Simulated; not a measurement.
# CH5BCl2Si at 2 levels of theory: results, times and hardware

CH5BCl2Si has 10 atoms, and is taken here as neutral and with spin multiplicity 1. A run at the r²SCAN-D4/def2-SVP level (107 basis functions) finished in 0.86 s, on 2 threads of an Intel Xeon 6975P-C (Granite Rapids). Every run below took under ten seconds.

Neighbour distances include: Si–Cl 2.06 Å, B–Si 1.90 Å, B–C 1.46 Å, Cl–H 1.29 Å. No bond of normal length joins CH4BClSi and HCl, which come within 2.23 Å. Single points, computed with an electronic-structure code. Hardware for each run: 2 threads of an Intel Xeon 6975P-C (Granite Rapids).

| Method | Basis | Energy (hartree) | HOMO–LUMO gap (eV) | Wall time | Notes |
| --- | --- | --- | --- | --- | --- |
| r²SCAN-D4 | def2-SVP (107 functions) | −1275.26535 | 2.22 | 0.86 s | no search from other starts |
| HF | STO-3G (42 functions) | −1259.35407 | – | 0.14 s |  |

No cost ratio is given, since the runs differ in settings.

The r²SCAN-D4/def2-SVP run was launched with `dft run input.yaml --threads 2 --pin off --max-ram 4350MiB --events-out events.jsonl --progress --plain --runs-dir runs`.

Each time is the wall time of a single run on a shared host, where other jobs can slow it. The program was a development build of December 2026, and later builds may differ in speed. Unless noted, its times include a search for a lower state from other starts. The results hold for the settings shown, and need not be converged.
